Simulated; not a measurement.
C2H11NSSi2 at 2 levels of theory: results, times and hardware

C2H11NSSi2 (SMILES CN[SiH2]SC[SiH3]) has 17 atoms, and is taken here as neutral and with spin multiplicity 1. A run at the r²SCAN-D4/def2-SVP level (151 basis functions) took 2.2 s, on 4 threads of an Arm Neoverse V1. Every run below took under ten seconds.

Neighbour distances include: Si–S 2.14 Å, C–S 1.83 Å, Si–N 1.71 Å, Si–C 1.90 Å. Single points, computed with an electronic-structure code. Each run used 4 threads of an Arm Neoverse V1.

Method     Basis                     Energy (hartree)  Wall time  Notes
r²SCAN-D4  def2-SVP (151 functions)  −1114.21953       2.2 s      no search from other starts
HF         STO-3G (53 functions)     −1099.38421       0.22 s

No cost ratio is given, since the runs differ in settings.

The r²SCAN-D4/def2-SVP run was launched with:
    dft run input.yaml --threads 4 --pin off --max-ram 7830MiB --events-out events.jsonl --progress --plain --runs-dir runs

Each time is the wall time of a single run on a shared host, where other jobs can slow it. The times of the program are those of a development build of December 2026. Unless noted, its times include a search for a lower state from other starts. Results belong to these settings; their convergence is not shown here.
